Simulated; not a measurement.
# How long does CCSDT(Q) take for CORu?

CORu has 3 atoms, and is taken here as neutral and with spin multiplicity 1. A run at the CCSDT(Q)/def2-SVP level (59 basis functions) needed 56 s, on 1 thread of an Intel Xeon 6975P-C (Granite Rapids). Every run below took under a minute.

Neighbour distances: Ru–C 1.76 Å, C–O 1.16 Å. Single points, computed with an electronic-structure code. Settings: def2-SVP (59 functions); core potential. Each run used 1 thread of an Intel Xeon 6975P-C (Granite Rapids).

| Method | Energy (hartree) | Correlation energy (hartree) | Dipole (D) | Wall time | Notes |
| --- | --- | --- | --- | --- | --- |
| BLYP | −208.04456 | – | – | 11 s | unrestricted |
| PBE | −207.98720 | – | – | 16 s | unrestricted |
| r²SCAN | −208.05476 | – | 3.88 | 27 s | unrestricted; also forces |
| HF | −206.68534 | – | – | 4.5 s | unrestricted |
| B3LYP | −208.10435 | – | – | 11 s | unrestricted |
| r²SCANh | −208.02280 | – | – | 25 s | unrestricted |
| ωB97M-V | −207.94290 | – | 3.84 | 20 s | unrestricted; also forces |
| B2PLYP | −207.76458 | – | – | 8.0 s | 6 frozen orbitals; unrestricted |
| RPA@PBE | −207.39083 | −0.75596 | – | 18 s | 6 frozen orbitals; unrestricted |
| CCSD(T) | −207.18521 | −0.55241 | – | 8.0 s | 6 frozen orbitals; also forces |
| CCSDT(Q) | −207.20030 | −0.56750 | – | 56 s | 6 frozen orbitals |

No ratio to PBE is drawn for the higher levels, because of different settings or searches for a lower state. Some correlated runs don't start from the lowest Hartree–Fock determinant. ⟨S²⟩ of the unrestricted determinant reaches 1.01, against 0.00 for a pure spin state. CCSDT(Q) lies 15.09 millihartree below CCSD(T).

The CCSDT(Q) run was launched with `dft run in.yaml --threads 1 --pin off --events-out ev --progress --plain --max-ram 2393MiB`.

Each time is the wall time of a single run on a shared host, where other jobs can slow it. The times of the program are those of a development build of December 2026. Unless noted, its times include a search for a lower state from other starts. The results hold for the settings shown, and need not be converged.
